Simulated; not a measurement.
# What PBE and CCSDT(Q) cost for GeSiPH

GeSiPH has 4 atoms, and is taken here with a charge of +1 and with spin multiplicity 2. A run at the CCSDT(Q)/cc-pVDZ level (68 basis functions) took 2.7 min, on 1 thread of an Arm Neoverse N1. Every run below took under five minutes.

Neighbour distances: Ge–P 2.21 Å, Ge–Si 2.57 Å, Si–P 2.13 Å, P–H 1.42 Å. Single points, computed with an electronic-structure code. Settings: cc-pVDZ (68 functions). Each one ran with 1 thread of an Arm Neoverse N1.

| Method | Energy (hartree) | Correlation energy (hartree) | Wall time | Notes |
| --- | --- | --- | --- | --- |
| PBE | −2707.48046 | – | 8.0 s | unrestricted |
| r²SCAN | −2708.02430 | – | 22 s | unrestricted |
| HF | −2705.28480 | – | 7.0 s | unrestricted |
| B3LYP | −2708.17127 | – | 9.5 s | unrestricted |
| PBE0 | −2707.58145 | – | 8.0 s | unrestricted |
| ωB97M-V | −2707.94116 | – | 41 s | unrestricted |
| B2PLYP | −2707.41844 | – | 10 s | 24 frozen orbitals; unrestricted |
| MP2 | −2705.53332 | −0.25593 | 15 s | 24 frozen orbitals; restricted open-shell |
| RPA@PBE | −2705.70432 | −0.45695 | 16 s | 24 frozen orbitals; unrestricted |
| SC-NEVPT2(9,9) | −2705.53952 | – | 34 s | frozen core; restricted open-shell |
| CCSD(T) | −2705.58423 | −0.29943 | 31 s | 24 frozen orbitals; unrestricted |
| CCSDT(Q) | −2705.58731 | −0.30250 | 2.7 min | 24 frozen orbitals; unrestricted |

No ratio to PBE is drawn for the higher levels, because of different settings or searches for a lower state. CCSDT(Q) lies 3.08 millihartree below CCSD(T).

The CCSDT(Q) run was launched with `dft run in.yaml --threads 1 --pin off --events-out ev --progress --plain --max-ram 2393MiB`.

Each time is the wall time of a single run on a host shared with other jobs, which makes it rough. The times of the program are those of a development build of December 2026. Unless noted, its times include a search for a lower state from other starts. The results hold for the settings shown, and need not be converged.
